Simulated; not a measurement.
# C3H9NW: results and run times by method

C3H9NW has 14 atoms, and is taken here with a charge of +1 and with spin multiplicity 2. A run at the PBE0-D4/def2-TZVP level (218 basis functions) took 19 s, on 4 threads of an Arm Neoverse V2.

Neighbour distances: W–N 1.66 Å, W–C 2.11 Å, C–H 1.10 to 1.11 Å. Single points, run with an electronic-structure code. Settings: def2-TZVP (218 functions); unrestricted; no search from other starts; core potential. Each one ran with 4 threads of an Arm Neoverse V2.
- PBE-D4 (started from an earlier run): 13 s; energy −241.12561 hartree
- PBE0-D4: 19 s; energy −241.07321 hartree
- r²SCANh-D4 (started from an earlier run): 29 s; energy −241.19895 hartree

No ratio to PBE-D4 is drawn for PBE0-D4 or r²SCANh-D4, because of different settings or a start from an earlier run.

The PBE0-D4 run was launched with `dft run in.yaml --threads 4 --pin off --events-out ev --progress --plain --max-ram 4787MiB`.

Times are wall-clock times, each measured once on a host shared with other jobs, which makes it rough. The times of the program are those of a development build of December 2026. Results belong to these settings; their convergence is not shown here.
